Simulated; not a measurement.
# C3H9B2N at 8 levels of theory: results, times and hardware

C3H9B2N has 15 atoms, and is taken here as neutral and with spin multiplicity 1. A run at the CCSD(T)/def2-TZVPP level (312 basis functions) needed 16 min, on 4 threads of an Arm Neoverse V2.

Neighbour distances include: C–N 1.29 Å, B–N 1.58 Å, C–C 1.48 Å, B–C 1.50 to 1.74 Å. Single points, run with an electronic-structure code. Each one ran with 4 threads of an Arm Neoverse V2.

| Method | Basis | Energy (hartree) | Correlation energy (hartree) | HOMO–LUMO gap (eV) | Dipole (D) | Wall time | Notes |
| --- | --- | --- | --- | --- | --- | --- | --- |
| PBE-D4 | def2-TZVPP (312 functions) | −223.95642 | – | 3.47 | 4.54 | 3.3 s | also forces |
| r²SCAN-D4 | def2-TZVPP (312 functions) | −224.12706 | – | 3.87 | 4.71 | 5.5 s | also forces |
| PBE0-D4 | def2-TZVPP (312 functions) | −223.99081 | – | 5.65 | – | 3.4 s |  |
| ωB97M-V | def2-TZVPP (312 functions) | −224.14994 | – | 9.97 | 4.96 | 14 s | also forces |
| ωB97X-V | def2-TZVPP (312 functions) | −224.20272 | – | 10.21 | – | 9.0 s |  |
| B2PLYP | def2-TZVPP (312 functions) | −224.05197 | – | – | – | 7.0 s | 6 frozen orbitals |
| MP2 | def2-QZVPP (612 functions) | −223.72631 | −0.98615 | – | – | 33 s | 6 frozen orbitals |
| CCSD(T) | def2-TZVPP (312 functions) | −223.75296 | −1.02316 | – | – | 16 min | 6 frozen orbitals |

At the same numerical settings on the same kind of machine, r²SCAN-D4/def2-TZVPP took about 1.7 times as long as PBE-D4/def2-TZVPP, and ωB97M-V/def2-TZVPP about 4.1 times. No ratio to PBE-D4/def2-TZVPP is drawn for the other higher levels, since the runs differ in settings.

The CCSD(T)/def2-TZVPP run was launched with `dft run in.yaml --threads 4 --pin off --events-out ev --progress --plain --max-ram 10444MiB`.

Each time is the wall time of a single run on a host shared with other jobs, which makes it rough. The program was a development build of December 2026, and later builds may differ in speed. Unless noted, its times include a search for a lower state from other starts. Results belong to these settings; their convergence is not shown here.
